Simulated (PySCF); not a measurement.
# C5H7N2 at 4 levels of theory: results, times and hardware

C5H7N2 (SMILES [NH2+]=C1C=CCC=N1) has 14 atoms, and is taken here with a charge of +1 and with spin multiplicity 1. A run at the HSE06/def2-TZVP level (259 basis functions) took 32 s in PySCF, on 1 thread of an Arm Neoverse V2.

Neighbour distances: C–N 1.29 to 1.37 Å, C–C 1.35 to 1.48 Å, N–H 1.02 Å, C–H 1.09 to 1.11 Å. Single points, computed with PySCF 2.14.0 (with in-house routines). Settings: def2-TZVP (259 functions); density fitting. Each one ran with 1 thread of an Arm Neoverse V2.

| Method | Energy (hartree) | HOMO–LUMO gap (eV) | Wall time |
| --- | --- | --- | --- |
| LDA | −301.43953 | 3.00 | 25 s |
| r²SCAN-D3(BJ) | −303.93346 | 3.56 | 43 s |
| HSE06 | −303.77198 | 4.76 | 32 s |
| PBE0-D3(BJ) | −303.75645 | 5.53 | 13 s |

No ratio to LDA is drawn for r²SCAN-D3(BJ), HSE06 or PBE0-D3(BJ), because of different settings or possibly different loads on the hosts.

Each time is the wall time of a single run on a shared host, where other jobs can slow it. The results hold for the settings shown, and need not be converged.
